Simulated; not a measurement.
CH2BO at 6 levels of theory: results, times and hardware

CH2BO has 5 atoms, and is taken here as neutral and with spin multiplicity 2. A run at the CCSD(T)/def2-TZVPP level (121 basis functions) finished in 8.0 s, on 2 threads of an Arm Neoverse V2. Every run below took under ten seconds.

Neighbour distances: C–O 1.52 Å, B–O 1.31 Å, B–C 1.53 Å, C–H 1.08 Å. Single points, computed with an electronic-structure code. Settings: def2-TZVPP (121 functions); unrestricted. Hardware for each run: 2 threads of an Arm Neoverse V2.

Method     Energy (hartree)  Correlation energy (hartree)  Wall time  Notes
PBE-D4     −139.17574        –                             1.2 s
r²SCAN-D4  −139.26894        –                             2.3 s
B3LYP-D4   −139.35167        –                             1.4 s
PBE0-D4    −139.18062        –                             1.4 s
ωB97M-V    −139.29016        –                             4.9 s
CCSD(T)    −139.05620        −0.50499                      8.0 s      3 frozen orbitals

No ratio to PBE-D4 is drawn for the higher levels, because of different settings or searches for a lower state.

The CCSD(T) run was launched with:
    dft run in.yaml --threads 2 --pin off --events-out ev --progress --plain --max-ram 4352MiB

Each time is the wall time of a single run on a host shared with other jobs, which makes it rough. The program was a development build of December 2026, and later builds may differ in speed. Unless noted, its times include a search for a lower state from other starts. The results hold for the settings shown, and need not be converged.
